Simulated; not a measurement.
# B2PNH at 2 levels of theory: results, times and hardware

B2PNH (SMILES B=B[N+]#P) has 5 atoms, and is taken here with a charge of +1 and with spin multiplicity 3, which need not be its ground state. A run at the CCSD(T)/def2-TZVPP level (149 basis functions) needed 33 s, on 1 thread of an Arm Neoverse V2. Every run below took under a minute.

Neighbour distances: P–N 1.55 Å, B–N 1.33 Å, B–B 1.56 Å, B–H 1.18 Å. Single point, run with an electronic-structure code. Settings: def2-TZVPP (149 functions); unrestricted. CCSD(T) (8 frozen orbitals) took 33 s on 1 thread of an Arm Neoverse V2. Result: energy −445.36225 hartree, correlation energy −0.50423 hartree.

⟨S²⟩ of the unrestricted determinant reaches 2.28, against 2.00 for a pure spin state. The T1 diagnostic reaches 0.051, so coupled cluster is less dependable here than usual.

Another geometry was used too. Neighbour distances: P–N 1.52 Å, B–N 1.32 Å, B–B 1.51 Å, B–H 1.15 Å. Single point, computed with an electronic-structure code. Settings: def2-SVP (65 functions); unrestricted; no search from other starts. r²SCAN-D4 took 1.9 s on 1 thread of an Arm Neoverse V2. Result: energy −445.75178 hartree.

The CCSD(T)/def2-TZVPP run was launched with `dft run input.yaml --threads 1 --pin off --max-ram 2610MiB --events-out events.jsonl --progress --plain --runs-dir runs`.

Each time is the wall time of a single run on a shared host, where other jobs can slow it. The program was a development build of December 2026, and later builds may differ in speed. Unless noted, its times include a search for a lower state from other starts. Results belong to these settings; their convergence is not shown here.
